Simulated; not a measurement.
# CH4SSi at 6 levels of theory: results, times and hardware

CH4SSi has 7 atoms, and is taken here as neutral and with spin multiplicity 1. A run at the CCSD(T)/def2-TZVPP level (171 basis functions) needed 22 s, on 2 threads of an Arm Neoverse V2. Every run below took under a minute.

Neighbour distances include: Si–S 2.20 Å, C–S 1.76 Å, Si–C 1.74 Å, S–H 1.39 Å. Single points, run with an electronic-structure code. Settings: def2-TZVPP (171 functions). Each run used 2 threads of an Arm Neoverse V2.
- PBE-D4: 1.7 s; energy −727.77082 hartree
- r²SCAN-D4: 3.6 s; energy −728.06249 hartree
- B3LYP-D4: 2.3 s; energy −728.18708 hartree
- PBE0-D4: 2.2 s; energy −727.83298 hartree, HOMO–LUMO gap 4.68 eV
- ωB97M-V: 7.5 s; energy −728.06837 hartree
- CCSD(T) (11 frozen orbitals): 22 s; energy −727.12430 hartree, correlation energy −0.53526 hartree

At the same numerical settings on the same kind of machine, r²SCAN-D4 took about 2.1 times as long as PBE-D4, ωB97M-V about 4.4 times and CCSD(T) about 13 times.

The CCSD(T) run was launched with `dft run in.yaml --threads 2 --pin off --events-out ev --progress --plain --max-ram 4352MiB`.

Times are wall-clock times, each measured once on a shared host, where other jobs can slow it. The program was a development build of December 2026, and later builds may differ in speed. Unless noted, its times include a search for a lower state from other starts. The results hold for the settings shown, and need not be converged.
